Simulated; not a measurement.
# CH6AlBSe: results and run times by method

CH6AlBSe has 10 atoms, and is taken here as neutral and with spin multiplicity 1. A run at the CCSD(T)/def2-TZVPP level (236 basis functions) took 1.8 min, on 4 threads of an Arm Neoverse V2. Every run below took under five minutes.

Neighbour distances include: Al–Se 2.38 Å, B–Se 1.88 Å, Al–C 1.95 Å, Al–B 2.40 Å. Single points, computed with an electronic-structure code. Hardware for each run: 4 threads of an Arm Neoverse V2.

| Method | Basis | Energy (hartree) | Correlation energy (hartree) | HOMO–LUMO gap (eV) | Dipole (D) | Wall time | Notes |
| --- | --- | --- | --- | --- | --- | --- | --- |
| PBE-D4 | def2-TZVPP (236 functions) | −2710.02902 | – | 3.67 | 0.81 | 2.0 s | also forces |
| r²SCAN-D4 | def2-TZVPP (236 functions) | −2710.54925 | – | 4.15 | 0.88 | 4.3 s | also forces |
| PBE0-D4 | def2-TZVPP (236 functions) | −2710.14701 | – | 5.64 | – | 2.5 s |  |
| ωB97M-V | def2-TZVPP (236 functions) | −2710.42898 | – | 9.66 | 0.89 | 10 s | also forces |
| ωB97X-V | def2-TZVPP (236 functions) | −2710.34930 | – | 9.97 | – | 7.0 s |  |
| B2PLYP | def2-TZVPP (236 functions) | −2710.06251 | – | – | – | 4.9 s | 16 frozen orbitals |
| MP2 | def2-QZVPP (453 functions) | −2708.91410 | −0.97199 | – | – | 18 s | 16 frozen orbitals |
| CCSD(T) | def2-TZVPP (236 functions) | −2708.59656 | −0.71179 | – | – | 1.8 min | 16 frozen orbitals |

With matching settings and hardware, r²SCAN-D4/def2-TZVPP took about 2.2 times as long as PBE-D4/def2-TZVPP, and ωB97M-V/def2-TZVPP about 5.0 times. No ratio to PBE-D4/def2-TZVPP is drawn for the other higher levels, since the runs differ in settings.

The CCSD(T)/def2-TZVPP run was launched with `dft run in.yaml --threads 4 --pin off --events-out ev --progress --plain --max-ram 10444MiB`.

Each time is the wall time of a single run on a host shared with other jobs, which makes it rough. The program was a development build of December 2026, and later builds may differ in speed. Unless noted, its times include a search for a lower state from other starts. Results belong to these settings; their convergence is not shown here.
